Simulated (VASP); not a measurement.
How long does r²SCAN take for PmSe?

The system is a crystal of composition PmSe. A run at the r²SCAN level (2 atoms, 10×10×10 k mesh) needed 9.6 min in VASP, with 1 MPI rank on an Intel Xeon. Every run below took under ten minutes.

Cell: 2 atoms, space group Fm-3m, edges of 4.276 Å, angles of 60°, 27.64 Å³ per atom. Single points with populations, computed with VASP 6.6.1. Settings: spin-polarised.

Method  Basis                 k mesh    Gap (eV)  Pressure (GPa)  Net moment (μB)  Wall time  Hardware
PBE     PAW (Pm, Se), 600 eV  6×6×6     none      −0.1            4.92             51 s       1 MPI rank, AMD EPYC (Zen 5)
r²SCAN  PAW (Pm, Se), 800 eV  10×10×10  none      −0.3            4.81             9.6 min    1 MPI rank, Intel Xeon

No ratio is drawn from the two times, since the runs differ in hardware and settings. The time of r²SCAN includes a first step with PBE, which took 3.1 min.

Starting cell: 2 atoms, space group Fm-3m, edges of 4.187 Å, angles of 60°, 25.95 Å³ per atom. Relaxation of cell and atoms, run with VASP 6.6.1. Further output: populations. Settings: plane waves to 600 eV with PAW (Pm, Se); an 8×8×8 k mesh; spin-polarised. r²SCAN took 9.1 min with 1 MPI rank on an Intel Xeon Platinum 8559C (Emerald Rapids). Result: relaxed volume 27.65 Å³/atom, no gap, net moment 4.87 μB.

Each step of the r²SCAN (single point) run was launched with:
    mpirun -np 1 vasp_std > vasp.out

Times are wall-clock times, each measured once on a host shared with other jobs, which makes it rough. Some runs may not have reached the lowest state. Results belong to these settings; their convergence is not shown here.
